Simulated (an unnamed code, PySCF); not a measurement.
# Timings for C3H8B2O: r²SCAN, CCSD(T) and more

C3H8B2O (SMILES BOBC1CC1) has 14 atoms, and is taken here as neutral and with spin multiplicity 1. A run at the CCSD(T)/def2-SVP level (124 basis functions) needed 23 s in the unnamed code, on 2 threads of an Arm Neoverse V1.

Neighbour distances include: B–O 1.33 to 1.34 Å, C–C 1.48 to 1.52 Å, B–C 1.54 Å, C–H 1.09 Å. Single points, run with the unnamed code. Hardware for each run: 2 threads of an Arm Neoverse V1.

| Method | Basis | Energy (hartree) | Correlation energy (hartree) | Wall time | Notes |
| --- | --- | --- | --- | --- | --- |
| MP2 | def2-TZVPP (298 functions) | −243.56820 | −0.93382 | 9.6 s | 6 frozen orbitals |
| CCSD(T) | def2-SVP (124 functions) | −243.21001 | −0.84526 | 23 s | 6 frozen orbitals |

No ratio is drawn from the two times, since the runs differ in settings.

Another geometry was used too. Neighbour distances include: B–O 1.29 to 1.30 Å, C–C 1.49 to 1.51 Å, B–C 1.57 Å, C–H 1.08 Å. NMR calculation with field gradients, computed with PySCF 2.14.0 (with in-house routines). Settings: pcSseg-1 (142 functions); density fitting; LC-ωPBE. Result: mean C shielding 185.7 ppm, mean H shielding 29.37 ppm, HOMO–LUMO gap 12.75 eV.

Another geometry was used too. Neighbour distances include: B–O 1.30 Å, C–C 1.49 to 1.51 Å, B–C 1.57 Å, C–H 1.08 to 1.09 Å. Single point, run with the unnamed code. Settings: def2-SVP (124 functions); no search from other starts. r²SCAN-D4 took 2.4 s on 2 threads of an Arm Neoverse V1. Result: energy −243.76371 hartree.

The CCSD(T)/def2-SVP run was launched with `dft run input.yaml --threads 2 --pin off --max-ram 4350MiB --events-out events.jsonl --progress --plain --runs-dir runs`.

Times are wall-clock times, each measured once on a host shared with other jobs, which makes it rough. The unnamed code was a development build of December 2026, and later builds may differ in speed. Unless noted, its times include a search for a lower state from other starts. The results hold for the settings shown, and need not be converged.
